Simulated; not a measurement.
# The cost of calculations on C4H2F4

C4H2F4 (SMILES FCC#CC(F)(F)F) has 10 atoms, and is taken here as neutral and with spin multiplicity 1. A run at the CCSD(T)/def2-TZVPP level (276 basis functions) took 2.0 min, on 4 threads of an Intel Xeon 6975P-C (Granite Rapids). Every run below took under five minutes.

Neighbour distances: C–F 1.33 to 1.38 Å, C–C 1.20 to 1.46 Å, C–H 1.09 Å. Single points, computed with an electronic-structure code. Each one ran with 4 threads of an Intel Xeon 6975P-C (Granite Rapids).

| Method | Basis | Energy (hartree) | Correlation energy (hartree) | HOMO–LUMO gap (eV) | Dipole (D) | Wall time | Notes |
| --- | --- | --- | --- | --- | --- | --- | --- |
| LDA | def2-TZVPP (276 functions) | −549.23999 | – | 5.61 | – | 0.80 s |  |
| BLYP-D4 | def2-TZVPP (276 functions) | −553.09685 | – | 5.74 | – | 1.4 s |  |
| B97M-V | def2-TZVPP (276 functions) | −553.02347 | – | 6.39 | – | 4.4 s |  |
| r²SCAN-D4 | def2-TZVPP (276 functions) | −552.91295 | – | 6.25 | 2.47 | 2.4 s | also forces |
| CAM-B3LYP-D4 | def2-TZVPP (276 functions) | −553.00084 | – | 10.66 | – | 2.2 s |  |
| HSE06-D4 | def2-TZVPP (276 functions) | −552.58140 | – | 7.32 | – | 2.0 s |  |
| PBE0-D4 | def2-TZVPP (276 functions) | −552.60563 | – | 8.11 | – | 1.8 s |  |
| B2PLYP | def2-TZVPP (276 functions) | −552.82324 | – | – | – | 3.8 s | 8 frozen orbitals |
| MP2 | def2-QZVPP (516 functions) | −552.31807 | −1.73828 | – | – | 16 s | 8 frozen orbitals |
| RPA@PBE | def2-TZVPP (276 functions) | −552.88637 | −2.42509 | – | – | 3.8 s | 8 frozen orbitals |
| CCSD(T) | def2-TZVPP (276 functions) | −552.23232 | −1.67574 | – | – | 2.0 min | 8 frozen orbitals |

At the same numerical settings on the same kind of machine, B2PLYP/def2-TZVPP took about 2.8 times as long as BLYP-D4/def2-TZVPP, RPA@PBE/def2-TZVPP about 2.8 times and CCSD(T)/def2-TZVPP about 88 times. No ratio to BLYP-D4/def2-TZVPP is drawn for r²SCAN-D4/def2-TZVPP or MP2/def2-QZVPP, since the runs differ in settings.

The CCSD(T)/def2-TZVPP run was launched with `dft run in.yaml --threads 4 --pin off --events-out ev --progress --plain --max-ram 11315MiB`.

Each time is the wall time of a single run on a host shared with other jobs, which makes it rough. The times of the program are those of a development build of December 2026. Unless noted, its times include a search for a lower state from other starts. The results hold for the settings shown, and need not be converged.
